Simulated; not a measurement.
# LuScBr6: results and run times by method

The system is a crystal of composition LuScBr6. A relaxation of cell and atoms at the r²SCAN+rVV10 level (8 atoms, 6×6×4 k mesh) needed 2.9 min, on 4 threads of an AMD EPYC (Zen 3). Every run below took under five minutes.

Starting cell: 8 atoms, space group P4/mmm, edges of 4.612, 4.612 and 8.985 Å, angles of 90°, 23.89 Å³ per atom. Relaxation of cell and atoms, run with an electronic-structure code. Settings: plane waves to 500 eV with PAW; a 6×6×4 k mesh; no spin polarisation. r²SCAN+rVV10 took 2.9 min on 4 threads of an AMD EPYC (Zen 3). Result: relaxed volume 24.58 Å³/atom, no gap.

Starting cell: 8 atoms, space group P4/mmm, edges of 5.052, 5.052 and 9.963 Å, angles of 90°, 31.79 Å³ per atom. Relaxation of cell and atoms, computed with an electronic-structure code. Settings: plane waves to 420 eV with PAW; a 4×4×2 k mesh; no spin polarisation. PBEsol took 43 s on 4 threads of an AMD EPYC (Zen 3). Result: relaxed volume 23.89 Å³/atom, no gap.

The r²SCAN+rVV10 run was launched with `dft run input.yaml --threads 4 --pin off --max-ram 4608MiB --backend cpu --events-out ev --progress --plain --runs-dir out`.

Each time is the wall time of a single run on a host shared with other jobs, which makes it rough. The times of the program are those of a development build of December 2026. The results hold for the settings shown, and need not be converged.
